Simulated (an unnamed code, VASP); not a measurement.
# How long does HSE06 take for B32SnAs31?

The system is a supercell of composition B32SnAs31. A run at the HSE06 level (64 atoms, 1×1×1 shifted k mesh) finished in 52 s in the unnamed code, on one NVIDIA GB300 GPU and 8 threads of an Arm Neoverse V2.

Cell: 64 atoms, edges of 9.536 Å, angles of 90°, 13.55 Å³ per atom. Single point with forces, populations and analysis of states, run with the unnamed code. Settings: plane waves to 420 eV with PAW; a 1×1×1 shifted k mesh; spin-polarised; symmetry off. HSE06 took 52 s on one NVIDIA GB300 GPU and 8 threads of an Arm Neoverse V2. Result: largest force 0.214 eV/Å.

At one k point in this cell, the results of HSE06 may be off.

The cell is the same as above. Single point with forces, stress and populations, run with VASP 6.6.1. Settings: plane waves to 420 eV with PAW (As, B, Sn_d); a 1×1×1 shifted k mesh; spin-polarised; symmetry off; PBEsol with 1 MPI rank on an Intel Xeon. Result: pressure 2.1 GPa, largest force 0.234 eV/Å.

The HSE06 run was launched with `dft run in.yaml --threads 8 --pin off --max-ram 118750MiB --runs-dir r --events-out ev --progress --plain --backend cuda --devices 0,`.

Times are wall-clock times, each measured once on a shared host, where other jobs can slow it. Other jobs may have used the GPU too. The unnamed code was a development build of December 2026, and later builds may differ in speed. With spin, its times can include a search for a lower state. Results belong to these settings; their convergence is not shown here.
